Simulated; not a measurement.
The cost of calculations on Ga2Cl6

Ga2Cl6 has 8 atoms, and is taken here with a charge of +1 and with spin multiplicity 2. A run at the B2PLYP/def2-SVP level (172 basis functions) finished in 28 s, on 4 threads of an Arm Neoverse V1, building on an earlier run. Every run below took under a minute.

Neighbour distances: Ga–Cl 2.14 to 2.36 Å. Single points, computed with an electronic-structure code. Settings: def2-SVP (172 functions); unrestricted; no search from other starts. Each one ran with 4 threads of an Arm Neoverse V1.

Method   Energy (hartree)  Wall time  Notes
PBE-D4   −6607.84689       18 s       started from an earlier run
PBE0-D4  −6608.12756       25 s
B2PLYP   −6607.89696       28 s       48 frozen orbitals; started from an earlier run

No ratio to PBE-D4 is drawn for PBE0-D4 or B2PLYP, because of different settings or a start from an earlier run.

The B2PLYP run was launched with:
    dft run in.yaml --threads 4 --pin off --events-out ev --progress --plain --max-ram 4787MiB

Each time is the wall time of a single run on a host shared with other jobs, which makes it rough. The program was a development build of December 2026, and later builds may differ in speed. The results hold for the settings shown, and need not be converged.
